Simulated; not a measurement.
# What PBE and r²SCAN cost for In6Sb6

The system is an interface cell of composition In6Sb6. A relaxation of the atoms and part of the cell at the r²SCAN level (12 atoms, 9×9×2 k mesh) took 11 min, on 4 threads of an AMD EPYC (Zen 3).

Starting cell: 12 atoms, edges of 4.636, 4.636 and 22.713 Å, angles of 90°, 90° and 120°. Relaxation of the atoms and part of the cell, computed with an electronic-structure code. Further output: fields on a grid. Settings: plane waves to 500 eV with PAW (an earlier set); a 9×9×2 k mesh; no spin polarisation. r²SCAN took 11 min on 4 threads of an AMD EPYC (Zen 3). Result: gap 0.02 eV.

Another structure of this composition, at the start: 12 atoms, edges of 4.692, 4.692 and 22.984 Å, angles of 90°, 90° and 120°. Relaxation of the atoms and part of the cell, run with an electronic-structure code. Further output: fields on a grid. Settings: plane waves to 600 eV with PAW (an earlier set); a 9×9×2 k mesh; no spin polarisation. PBE took 3.3 min on 4 threads of an Intel Xeon at 2.7 GHz. Result: no gap.

The r²SCAN run was launched with `dft run input.yaml --threads 4 --pin off --max-ram 12288MiB --backend cpu --events-out ev --progress --plain --runs-dir out`.

Each time is the wall time of a single run on a shared host, where other jobs can slow it. The program was a development build of December 2026, and later builds may differ in speed. Gaps lie between the cell's highest filled and lowest empty level on the k mesh. The results hold for the settings shown, and need not be converged.
